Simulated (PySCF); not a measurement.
# Timings for C7H6N2: LC-ωPBE and PBE0

C7H6N2 (SMILES Cc1ccc(C#N)nc1) has 15 atoms, and is taken here as neutral and with spin multiplicity 1. A TDDFT calculation at the PBE0/def2-SVPD level (228 basis functions) needed 31 s in PySCF, on 1 thread of an Intel Xeon 6975P-C (Granite Rapids). Every run below took under a minute.

Neighbour distances: C–N 1.15 to 1.33 Å, C–C 1.38 to 1.49 Å, C–H 1.08 to 1.09 Å. TDDFT calculations with polarisability, run with PySCF 2.14.0 (with in-house routines). Settings: density fitting.

| Method | Basis | Lowest singlet excitation (eV) | HOMO–LUMO gap (eV) | Wall time | Hardware | Notes |
| --- | --- | --- | --- | --- | --- | --- |
| LC-ωPBE | 6-31G (93 functions) | 5.04 | 10.82 | 27 s | 1 thread, Arm Neoverse N1 | 3 singlets; Tamm–Dancoff |
| PBE0 | def2-SVPD (228 functions) | 4.61 | 6.02 | 31 s | 1 thread, Intel Xeon 6975P-C (Granite Rapids) | 6 singlets and 2 triplets |

No cost ratio is given, since the runs differ in hardware and settings.

Each time is the wall time of a single run on a host shared with other jobs, which makes it rough. Results belong to these settings; their convergence is not shown here.
